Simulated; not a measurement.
# How long does PBE0 take for CrHO3Cl?

CrHO3Cl (SMILES [O]=[Cr](=[O])([OH])[Cl]) has 6 atoms, and is taken here as neutral and with spin multiplicity 3, which need not be its ground state. A run at the PBE0/def2-TZVPD level (223 basis functions) needed 51 s, on 2 threads of an Arm Neoverse V2. Every run below took under a minute.

Neighbour distances: Cr–Cl 2.21 Å, Cr–O 1.56 to 1.82 Å, O–H 0.96 Å. Single points, computed with an electronic-structure code. Settings: unrestricted. Each run used 2 threads of an Arm Neoverse V2.
- r²SCAN-D4 (def2-SVP, 96 functions; no search from other starts): 5.7 s; energy −1730.35366 hartree
- HF (STO-3G, 43 functions): 6.6 s; energy −1709.16649 hartree

No ratio is drawn from the two times, since the runs differ in settings. ⟨S²⟩ of the unrestricted determinant reaches 3.42, against 2.00 for a pure spin state.

Another geometry was used too. Neighbour distances: Cr–Cl 2.13 Å, Cr–O 1.53 to 1.71 Å, O–H 0.97 Å. Single point, computed with an electronic-structure code. Settings: def2-TZVPD (223 functions); unrestricted. PBE0 took 51 s on 2 threads of an Arm Neoverse V2. Result: energy −1730.43447 hartree.

The PBE0/def2-TZVPD run was launched with `dft run input.yaml --threads 2 --pin off --max-ram 5220MiB --events-out events.jsonl --progress --plain --runs-dir runs`.

Times are wall-clock times, each measured once on a shared host, where other jobs can slow it. The program was a development build of December 2026, and later builds may differ in speed. Unless noted, its times include a search for a lower state from other starts. Results belong to these settings; their convergence is not shown here.
